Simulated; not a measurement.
# Timings for SiHSO: PBE, CCSD(T) and more

SiHSO has 4 atoms, and is taken here as neutral and with spin multiplicity 2. A run at the CCSD(T)/def2-TZVPP level (129 basis functions) finished in 14 s, on 2 threads of an AMD EPYC 9R45 (Zen 5). Every run below took under a minute.

Neighbour distances: S–O 1.85 Å, Si–O 1.71 Å, O–H 0.96 Å. Single points, computed with an electronic-structure code. Settings: def2-TZVPP (129 functions); unrestricted. Each one ran with 2 threads of an AMD EPYC 9R45 (Zen 5).

| Method | Energy (hartree) | Correlation energy (hartree) | Wall time | Notes |
| --- | --- | --- | --- | --- |
| PBE-D4 | −763.04582 | – | 3.2 s |  |
| r²SCAN-D4 | −763.33797 | – | 7.0 s |  |
| B3LYP-D4 | −763.48111 | – | 3.2 s |  |
| PBE0-D4 | −763.09419 | – | 2.8 s |  |
| ωB97M-V | −763.37987 | – | 8.0 s |  |
| CCSD(T) | −762.38796 | −0.53232 | 14 s | 11 frozen orbitals |

No ratio to PBE-D4 is drawn for the higher levels, because of different settings or searches for a lower state.

The CCSD(T) run was launched with `dft run in.yaml --threads 2 --pin off --events-out ev --progress --plain --max-ram 4352MiB`.

Times are wall-clock times, each measured once on a shared host, where other jobs can slow it. The program was a development build of December 2026, and later builds may differ in speed. Unless noted, its times include a search for a lower state from other starts. The results hold for the settings shown, and need not be converged.
